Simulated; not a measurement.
CH6BNOSi: results and run times by method

CH6BNOSi has 11 atoms, and is taken here as neutral and with spin multiplicity 1. A run at the CCSD(T)/def2-TZVPP level (250 basis functions) finished in 1.8 min, on 4 threads of an Arm Neoverse V2. Every run below took under five minutes.

Neighbour distances include: B–Si 1.85 Å, C–O 1.33 Å, C–N 1.35 Å, B–C 1.52 Å. Single points, run with an electronic-structure code. Hardware for each run: 4 threads of an Arm Neoverse V2.

Method     Basis                       Energy (hartree)  Correlation energy (hartree)  HOMO–LUMO gap (eV)  Dipole (D)  Wall time  Notes
PBE-D4     def2-TZVPP (250 functions)  −485.69218        –                             2.03                5.10        2.3 s      also forces
r²SCAN-D4  def2-TZVPP (250 functions)  −485.93623        –                             2.25                5.21        3.9 s      also forces
B3LYP-D4   def2-TZVPP (250 functions)  −486.11068        –                             3.17                5.11        3.8 s      also forces
PBE0-D4    def2-TZVPP (250 functions)  −485.72420        –                             3.51                –           2.4 s
ωB97X-V    def2-TZVPP (250 functions)  −485.94967        –                             7.32                –           6.5 s
B2PLYP     def2-TZVPP (250 functions)  −485.78789        –                             –                   –           5.0 s      9 frozen orbitals
MP2        def2-QZVPP (478 functions)  −485.22255        −0.90228                      –                   –           20 s       9 frozen orbitals
CCSD(T)    def2-TZVPP (250 functions)  −485.22300        −0.92046                      –                   –           1.8 min    9 frozen orbitals

With matching settings and hardware, r²SCAN-D4/def2-TZVPP took about 1.7 times as long as PBE-D4/def2-TZVPP, and B3LYP-D4/def2-TZVPP about 1.7 times. No ratio to PBE-D4/def2-TZVPP is drawn for the other higher levels, since the runs differ in settings.

The CCSD(T)/def2-TZVPP run was launched with:
    dft run in.yaml --threads 4 --pin off --events-out ev --progress --plain --max-ram 10444MiB

Times are wall-clock times, each measured once on a shared host, where other jobs can slow it. The program was a development build of December 2026, and later builds may differ in speed. Unless noted, its times include a search for a lower state from other starts. Results belong to these settings; their convergence is not shown here.
